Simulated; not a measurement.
# GaSiNH5F3 at 2 levels of theory: results, times and hardware

GaSiNH5F3 (SMILES [NH3+][Ga-]([F])([F])[SiH2]F) has 11 atoms, and is taken here as neutral and with spin multiplicity 1. A run at the r²SCAN-D4/def2-SVP level (131 basis functions) finished in 5.4 s, on 2 threads of an Arm Neoverse N1. Every run below took under ten seconds.

Neighbour distances include: Ga–Si 2.37 Å, Ga–F 1.80 Å, Ga–N 2.26 Å, Si–F 1.62 Å. Single points, computed with an electronic-structure code. Each run used 2 threads of an Arm Neoverse N1.

| Method | Basis | Energy (hartree) | HOMO–LUMO gap (eV) | Wall time | Notes |
| --- | --- | --- | --- | --- | --- |
| r²SCAN-D4 | def2-SVP (131 functions) | −2571.00739 | 5.52 | 5.4 s | no search from other starts |
| HF | STO-3G (52 functions) | −2537.28473 | – | 0.66 s |  |

No ratio is drawn from the two times, since the runs differ in settings.

The r²SCAN-D4/def2-SVP run was launched with `dft run input.yaml --threads 2 --pin off --max-ram 6090MiB --events-out events.jsonl --progress --plain --runs-dir runs`.

Each time is the wall time of a single run on a shared host, where other jobs can slow it. The times of the program are those of a development build of December 2026. Unless noted, its times include a search for a lower state from other starts. The results hold for the settings shown, and need not be converged.
